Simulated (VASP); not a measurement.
# Timings for AlSe2: PBE, HSE06 and more

The system is a crystal of composition AlSe2. A run at the HSE06 level (6 atoms, 2×2×2 k mesh) finished in 1.9 min in VASP, with 1 MPI rank on an AMD EPYC (Zen 5).

Cell: 6 atoms, space group Fd-3m, edges of 5.807 Å, angles of 60°, 23.07 Å³ per atom. Single points, computed with VASP 6.6.1. Settings: no spin polarisation.
- PBE (plane waves to 500 eV with PAW (Al, Se); 7×7×7 mesh): 44 s with 1 MPI rank on an AMD EPYC (Zen 5); no gap, pressure 0.5 GPa
- PBEsol (plane waves to 500 eV with PAW (Al, Se); 4×4×4 mesh): 34 s with 1 MPI rank on an Intel Xeon (Emerald Rapids); no gap, pressure −1.2 GPa
- HSE06 (plane waves to 400 eV with PAW (Al, Se); 2×2×2 mesh): 1.9 min with 1 MPI rank on an AMD EPYC (Zen 5); no gap, pressure −3.8 GPa

No ratio to PBE is drawn for HSE06, since the runs differ in settings. The time of HSE06 includes a first step with PBE, which took 9.2 s.

Each step of the HSE06 run was launched with `mpirun -np 1 vasp_std > vasp.out`.

Times are wall-clock times, each measured once on a shared host, where other jobs can slow it. The 2×2×2 mesh is coarse, and a denser one would cost more. Results belong to these settings; their convergence is not shown here.
